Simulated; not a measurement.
# The cost of calculations on C2H7SZn

C2H7SZn (SMILES C[CH]([SH2+])[ZnH]) has 11 atoms, and is taken here with a charge of +1 and with spin multiplicity 1. A run at the r²SCAN-D4/def2-SVP level (112 basis functions) finished in 2.1 s, on 2 threads of an Intel Xeon at 2.7 GHz.

Neighbour distances include: Zn–C 2.11 Å, C–S 1.84 Å, C–C 1.52 Å, Zn–H 1.49 Å. Single points, run with an electronic-structure code. Each one ran with 2 threads of an Intel Xeon at 2.7 GHz.
- r²SCAN-D4 (def2-SVP, 112 functions; no search from other starts): 2.1 s; energy −2257.17060 hartree
- HF (STO-3G, 44 functions): 1.5 s; energy −2229.03523 hartree

No ratio is drawn from the two times, since the runs differ in settings.

The r²SCAN-D4/def2-SVP run was launched with `dft run input.yaml --threads 2 --pin off --max-ram 4350MiB --events-out events.jsonl --progress --plain --runs-dir runs`.

Times are wall-clock times, each measured once on a host shared with other jobs, which makes it rough. The times of the program are those of a development build of December 2026. Unless noted, its times include a search for a lower state from other starts. Results belong to these settings; their convergence is not shown here.
